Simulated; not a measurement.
# K4H4 at 3 levels of theory: results, times and hardware

K4H4 has 8 atoms, and is taken here with a charge of +1 and with spin multiplicity 2. A run at the PBE0-D4/def2-TZVP level (156 basis functions) needed 5.5 s, on 4 threads of an Arm Neoverse V2, building on an earlier run. Every run below took under a minute.

Neighbour distances: K–K 4.55 to 4.57 Å, K–H 2.45 Å. Single points, computed with an electronic-structure code. Settings: def2-TZVP (156 functions); unrestricted; no search from other starts; started from an earlier run. Each one ran with 4 threads of an Arm Neoverse V2.
- PBE-D4: 3.7 s; energy −2400.97148 hartree
- r²SCAN-D4: 11 s; energy −2401.70186 hartree
- PBE0-D4: 5.5 s; energy −2401.15151 hartree

No ratio to PBE-D4 is drawn for r²SCAN-D4 or PBE0-D4, because of a start from an earlier run.

The PBE0-D4 run was launched with `dft run in.yaml --threads 4 --pin off --events-out ev --progress --plain --max-ram 3916MiB`.

Each time is the wall time of a single run on a shared host, where other jobs can slow it. The times of the program are those of a development build of December 2026. Results belong to these settings; their convergence is not shown here.
